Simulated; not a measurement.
# Timings for VO3: PBE, PBE0 and more

VO3 has 4 atoms, and is taken here with a charge of +1 and with spin multiplicity 1. A run at the PBE0-D4/def2-TZVP level (138 basis functions) needed 1.3 s, on 4 threads of an Arm Neoverse V2, building on an earlier run.

Neighbour distances: V–O 1.58 to 1.79 Å, O–O 1.42 Å. Single points, run with an electronic-structure code. Settings: def2-TZVP (138 functions); no search from other starts; started from an earlier run. Each run used 4 threads of an Arm Neoverse V2.

| Method | Energy (hartree) | HOMO–LUMO gap (eV) | Wall time |
| --- | --- | --- | --- |
| PBE-D4 | −1169.00172 | 0.79 | 0.90 s |
| r²SCAN-D4 | −1169.28381 | 1.20 | 1.9 s |
| PBE0-D4 | −1168.92600 | 3.61 | 1.3 s |

No ratio to PBE-D4 is drawn for r²SCAN-D4 or PBE0-D4, because of a start from an earlier run.

The PBE0-D4 run was launched with `dft run in.yaml --threads 4 --pin off --events-out ev --progress --plain --max-ram 3916MiB`.

Times are wall-clock times, each measured once on a host shared with other jobs, which makes it rough. The times of the program are those of a development build of December 2026. Results belong to these settings; their convergence is not shown here.
